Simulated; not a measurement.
# How long does r²SCAN take for AlSiNHO?

AlSiNHO (SMILES [O][Al]1[NH][Si]1) has 5 atoms, and is taken here as neutral and with spin multiplicity 2. A run at the r²SCAN-D4/def2-SVP level (69 basis functions) needed 6.3 s, on 1 thread of an Intel Xeon at 2.5 GHz (Skylake/Cascade Lake).

Neighbour distances include: Al–Si 2.46 Å, Al–O 1.58 Å, Si–N 1.70 Å, Al–N 1.93 Å. Single points, run with an electronic-structure code. Settings: unrestricted. Each run used 1 thread of an Intel Xeon at 2.5 GHz (Skylake/Cascade Lake).

| Method | Basis | Energy (hartree) | Wall time | Notes |
| --- | --- | --- | --- | --- |
| r²SCAN-D4 | def2-SVP (69 functions) | −662.08618 | 6.3 s | no search from other starts |
| HF | STO-3G (29 functions) | −652.68183 | 5.4 s |  |

No cost ratio is given, since the runs differ in settings. ⟨S²⟩ of the unrestricted determinant reaches 1.09, against 0.75 for a pure spin state.

The r²SCAN-D4/def2-SVP run was launched with `dft run input.yaml --threads 1 --pin off --max-ram 2610MiB --events-out events.jsonl --progress --plain --runs-dir runs`.

Each time is the wall time of a single run on a shared host, where other jobs can slow it. The program was a development build of December 2026, and later builds may differ in speed. Unless noted, its times include a search for a lower state from other starts. The results hold for the settings shown, and need not be converged.
